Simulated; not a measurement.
# CH3BClO: results and run times by method

CH3BClO (SMILES [CH2-]B(O)Cl) has 7 atoms, and is taken here with a charge of −1 and with spin multiplicity 1. A geometry optimisation at the B3LYP-D4/def2-SVP level (75 basis functions) finished in 15 s, on 1 thread of an AMD EPYC 7R13 (Zen 3). Every run below took under a minute.

Neighbour distances at the start include: B–Cl 1.89 Å, B–O 1.42 Å, B–C 1.42 Å, O–H 0.96 Å. Geometry optimisations, computed with an electronic-structure code.

| Method | Basis | Energy (hartree) | Wall time | Hardware |
| --- | --- | --- | --- | --- |
| PBE-D4 | 6-31G* (70 functions) | −599.88406 | 12 s | 1 thread, Arm Neoverse V1 |
| r²SCAN-D4 | STO-3G (27 functions) | −593.24853 | 14 s | 1 thread, Arm Neoverse V1 |
| B3LYP-D4 | def2-SVP (75 functions) | −600.05474 | 15 s | 1 thread, AMD EPYC 7R13 (Zen 3) |

No ratio to PBE-D4/6-31G* is drawn for r²SCAN-D4/STO-3G or B3LYP-D4/def2-SVP, since the runs differ in hardware or settings.

The B3LYP-D4/def2-SVP run was launched with `dft run input.yaml --threads 1 --pin off --max-ram 2048MiB --backend cpu --events-out ev --progress --plain --runs-dir out`.

Each time is the wall time of a single run on a host shared with other jobs, which makes it rough. The times of the program are those of a development build of December 2026. Unless noted, its times include a search for a lower state from other starts. The results hold for the settings shown, and need not be converged.
